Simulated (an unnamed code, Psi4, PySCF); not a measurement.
# C3H3ClO: results and run times by method

C3H3ClO (SMILES C=CC(=O)Cl) has 8 atoms, and is taken here as neutral and with spin multiplicity 1. A run at the CCSD(T)/def2-TZVPP level (208 basis functions) finished in 62 s in the unnamed code, on 4 threads of an Arm Neoverse V1.

Neighbour distances: C–Cl 1.78 Å, C–O 1.18 Å, C–C 1.33 to 1.47 Å, C–H 1.08 Å. Single points, run with the unnamed code. Each one ran with 4 threads of an Arm Neoverse V1.

| Method | Basis | Energy (hartree) | Correlation energy (hartree) | HOMO–LUMO gap (eV) | Dipole (D) | Wall time | Notes |
| --- | --- | --- | --- | --- | --- | --- | --- |
| BLYP-D4 | def2-TZVPP (208 functions) | −651.58036 | – | 3.78 | – | 1.4 s |  |
| revPBE-D4 | def2-TZVPP (208 functions) | −651.50616 | – | 3.78 | – | 1.4 s |  |
| B97M-V | def2-TZVPP (208 functions) | −651.48278 | – | 4.43 | – | 6.5 s |  |
| r²SCAN-D4 | def2-TZVPP (208 functions) | −651.48648 | – | 4.21 | 3.14 | 3.3 s | also forces |
| HSE06-D4 | def2-TZVPP (208 functions) | −651.23326 | – | 5.46 | – | 2.2 s |  |
| LC-ωPBE | def2-TZVPP (208 functions) | −651.35744 | – | 11.28 | – | 1.8 s |  |
| PBE0-D4 | def2-TZVPP (208 functions) | −651.25101 | – | 6.25 | – | 2.0 s |  |
| B2PLYP | def2-TZVPP (208 functions) | −651.33965 | – | – | – | 3.7 s | 9 frozen orbitals |
| MP2 | def2-QZVPP (388 functions) | −650.76053 | −0.95831 | – | – | 14 s | 9 frozen orbitals |
| RPA@PBE | def2-TZVPP (208 functions) | −651.13873 | −1.41632 | – | – | 3.5 s | 9 frozen orbitals |
| CCSD(T) | def2-TZVPP (208 functions) | −650.74478 | −0.96353 | – | – | 62 s | 9 frozen orbitals |

At the same numerical settings on the same kind of machine, B2PLYP/def2-TZVPP took about 2.6 times as long as BLYP-D4/def2-TZVPP, RPA@PBE/def2-TZVPP about 2.5 times and CCSD(T)/def2-TZVPP about 44 times. No ratio to BLYP-D4/def2-TZVPP is drawn for r²SCAN-D4/def2-TZVPP or MP2/def2-QZVPP, since the runs differ in settings.

Another geometry was used too. Neighbour distances: C–Cl 1.79 Å, C–O 1.19 Å, C–C 1.34 to 1.48 Å, C–H 1.09 Å. NMR calculations, computed with PySCF 2.14.0 (with in-house routines). Settings: pcSseg-2 (229 functions); density fitting. Hardware for each run: 1 thread of an Intel Xeon 6975P-C (Granite Rapids).

| Method | Mean C shielding (ppm) | Mean H shielding (ppm) | HOMO–LUMO gap (eV) |
| --- | --- | --- | --- |
| PBE | 23.0 | 24.74 | 3.75 |
| PBE0 | 26.6 | 24.72 | 6.23 |

Neighbour distances: C–Cl 1.78 Å, C–O 1.18 Å, C–C 1.33 to 1.47 Å, C–H 1.08 Å. Single points, computed with Psi4 1.11. Settings: density fitting. Each run used 2 threads of an Intel Xeon 6975P-C (Granite Rapids).

| Method | Basis | Energy (hartree) | Correlation energy (hartree) | HOMO–LUMO gap (eV) | Dipole (D) | Notes |
| --- | --- | --- | --- | --- | --- | --- |
| PBE-D4 | def2-TZVPP (208 functions) | −651.21383 | – | 3.76 | 2.98 |  |
| r²SCAN-D4 | def2-TZVPP (208 functions) | −651.48649 | – | 4.21 | 3.14 |  |
| ωB97M-V | def2-TZVPP (208 functions) | −651.52801 | – | 10.77 | 3.09 |  |
| MP2 | def2-QZVPP (388 functions) | −650.76003 | −0.95801 | – | – | 9 frozen orbitals; density fitting for correlation |
| CCSD(T) | def2-TZVPP (208 functions) | −650.74548 | −0.96440 | – | – | 9 frozen orbitals; density fitting for correlation |

No ratio to PBE-D4/def2-TZVPP is drawn for the higher levels, since the runs differ in settings.

The CCSD(T)/def2-TZVPP (unnamed code) run was launched with `dft run in.yaml --threads 4 --pin off --events-out ev --progress --plain --max-ram 10444MiB`.

Each time is the wall time of a single run on a host shared with other jobs, which makes it rough. The times of the unnamed code are those of a development build of December 2026. Unless noted, its times include a search for a lower state from other starts. Results belong to these settings; their convergence is not shown here.
